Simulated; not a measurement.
# The cost of calculations on HfO2

The system is a periodic cell of composition HfO2. A run at the PBE0 level (96 atoms, 1×1×1 k mesh) finished in 22 min, on 7 threads of an Arm Neoverse V2.

Cell: 96 atoms, space group P1, edges of 10.192, 10.353 and 10.541 Å, angles of 90°, 99.6° and 90°, 11.42 Å³ per atom. Single points with forces, populations and analysis of states, computed with an electronic-structure code. Settings: plane waves to 420 eV with PAW; a 1×1×1 k mesh; no spin polarisation. Each run used 7 threads of an Arm Neoverse V2.
- PBEsol (also stress): 49 s; gap 2.02 eV, largest force 17.482 eV/Å
- PBE0: 22 min; gap 4.10 eV, largest force 18.136 eV/Å

No ratio is drawn from the two times, since the runs differ in settings. The gap is 2.08 eV wider with PBE0 than with PBEsol. The forces show that the atoms are well away from equilibrium.

Times are wall-clock times, each measured once on a host shared with other jobs, which makes it rough. The times of the program are those of a development build of December 2026. Gaps are read on the k mesh, which can miss the band edges. Results belong to these settings; their convergence is not shown here.
